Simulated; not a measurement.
# The cost of calculations on C4H8BBrO

C4H8BBrO (SMILES BrB1CCCCO1) has 15 atoms, and is taken here as neutral and with spin multiplicity 3, which need not be its ground state. A run at the PBE0/def2-SVPD level (228 basis functions) needed 40 s, on 4 threads of an Arm Neoverse V1.

Neighbour distances include: B–Br 1.94 Å, C–O 1.44 Å, B–O 1.34 Å, C–C 1.52 to 1.54 Å. Single point, computed with an electronic-structure code. Settings: def2-SVPD (228 functions); unrestricted. PBE0 took 40 s on 4 threads of an Arm Neoverse V1. Result: energy −2830.27014 hartree.

Another geometry was used too. Neighbour distances include: B–Br 1.90 Å, C–O 1.42 Å, B–O 1.33 Å, C–C 1.53 to 1.54 Å. Single point, computed with an electronic-structure code. Settings: def2-SVP (156 functions); unrestricted; no search from other starts. r²SCAN-D4 took 6.6 s on 4 threads of an Arm Neoverse V1. Result: energy −2830.69822 hartree.

The PBE0/def2-SVPD run was launched with `dft run input.yaml --threads 4 --pin off --max-ram 7830MiB --events-out events.jsonl --progress --plain --runs-dir runs`.

Each time is the wall time of a single run on a host shared with other jobs, which makes it rough. The times of the program are those of a development build of December 2026. Unless noted, its times include a search for a lower state from other starts. The results hold for the settings shown, and need not be converged.
